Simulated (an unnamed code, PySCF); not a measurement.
What PBE and PBE0 cost for C4HClN2S

C4HClN2S (SMILES C#Cc1nsc(Cl)n1) has 9 atoms, and is taken here as neutral and with spin multiplicity 1. An NMR calculation at the PBE0/pcSseg-1 level (155 basis functions) needed 9.5 s in PySCF, on 1 thread of an AMD EPYC 9B45 (Zen 5).

Neighbour distances include: N–S 1.62 Å, C–Cl 1.68 Å, C–S 1.76 Å, C–N 1.29 to 1.36 Å. NMR calculations, computed with PySCF 2.14.0 (with in-house routines). Settings: density fitting. Each one ran with 1 thread of an AMD EPYC 9B45 (Zen 5).

Method  Basis                      Mean C shielding (ppm)  Mean H shielding (ppm)  HOMO–LUMO gap (eV)  Wall time  Notes
PBE     def2-SVPD (182 functions)  74.0                    29.29                   3.69                19 s       also field gradients and a triplet excitation
PBE0    pcSseg-1 (155 functions)   58.6                    28.99                   5.62                9.5 s      also field gradients
X3LYP   3-21G (82 functions)       94.9                    30.46                   5.58                3.1 s

No ratio to PBE/def2-SVPD is drawn for PBE0/pcSseg-1 or X3LYP/3-21G, since the runs differ in settings.

Another geometry was used too. Neighbour distances include: C–Cl 1.68 Å, N–S 1.62 Å, C–S 1.76 Å, C–N 1.29 to 1.36 Å. Single point, run with the unnamed code. Settings: def2-SVP (125 functions); no search from other starts; r²SCAN-D4. Result: energy −1120.16544 hartree.

The r²SCAN-D4/def2-SVP run was launched with:
    dft run input.yaml --threads 2 --pin off --max-ram 4350MiB --events-out events.jsonl --progress --plain --runs-dir runs

Each time is the wall time of a single run on a host shared with other jobs, which makes it rough. The results hold for the settings shown, and need not be converged.
